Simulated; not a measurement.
# What HF and r²SCAN cost for GeSiH5S

GeSiH5S (SMILES S[SiH2][GeH2-]) has 8 atoms, and is taken here with a charge of −1 and with spin multiplicity 1. A run at the r²SCAN-D4/def2-SVPD level (129 basis functions) needed 3.6 s, on 2 threads of an Intel Xeon at 2.5 GHz (Skylake/Cascade Lake). Every run below took under ten seconds.

Neighbour distances include: Ge–Si 2.34 Å, Si–S 2.22 Å, Ge–H 1.63 Å, S–H 1.32 Å. Single points, computed with an electronic-structure code. Each one ran with 2 threads of an Intel Xeon at 2.5 GHz (Skylake/Cascade Lake).
- r²SCAN-D4 (def2-SVPD, 129 functions; no search from other starts): 3.6 s; energy −2767.22592 hartree
- HF (STO-3G, 41 functions): 0.53 s; energy −2733.29980 hartree

No ratio is drawn from the two times, since the runs differ in settings.

The r²SCAN-D4/def2-SVPD run was launched with `dft run input.yaml --threads 2 --pin off --max-ram 4350MiB --events-out events.jsonl --progress --plain --runs-dir runs`.

Times are wall-clock times, each measured once on a shared host, where other jobs can slow it. The program was a development build of December 2026, and later builds may differ in speed. Unless noted, its times include a search for a lower state from other starts. The results hold for the settings shown, and need not be converged.
